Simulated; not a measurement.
# What r²SCAN and CCSD(T) cost for C6H7NO

C6H7NO (SMILES C=C1C=CCN1C=O) has 15 atoms, and is taken here as neutral and with spin multiplicity 1. A run at the CCSD(T)/def2-SVP level (147 basis functions) took 46 s, on 4 threads of an Arm Neoverse V1. Every run below took under a minute.

Neighbour distances: C–O 1.21 Å, C–N 1.37 to 1.46 Å, C–C 1.35 to 1.50 Å, C–H 1.09 to 1.11 Å. Single points, computed with an electronic-structure code. Each one ran with 4 threads of an Arm Neoverse V1.
- MP2 (def2-TZVPP, 346 functions; 8 frozen orbitals): 13 s; energy −362.08646 hartree, correlation energy −1.38259 hartree
- CCSD(T) (def2-SVP, 147 functions; 8 frozen orbitals): 46 s; energy −361.52419 hartree, correlation energy −1.22603 hartree

No ratio is drawn from the two times, since the runs differ in settings.

Another geometry was used too. Neighbour distances: C–O 1.21 Å, C–N 1.35 to 1.46 Å, C–C 1.33 to 1.49 Å, C–H 1.07 to 1.10 Å. Single point, run with an electronic-structure code. Settings: def2-SVP (147 functions); no search from other starts. r²SCAN-D4 took 2.1 s on 4 threads of an Arm Neoverse V1. Result: energy −362.32927 hartree.

The CCSD(T)/def2-SVP run was launched with `dft run input.yaml --threads 4 --pin off --max-ram 7830MiB --events-out events.jsonl --progress --plain --runs-dir runs`.

Times are wall-clock times, each measured once on a shared host, where other jobs can slow it. The times of the program are those of a development build of December 2026. Unless noted, its times include a search for a lower state from other starts. The results hold for the settings shown, and need not be converged.
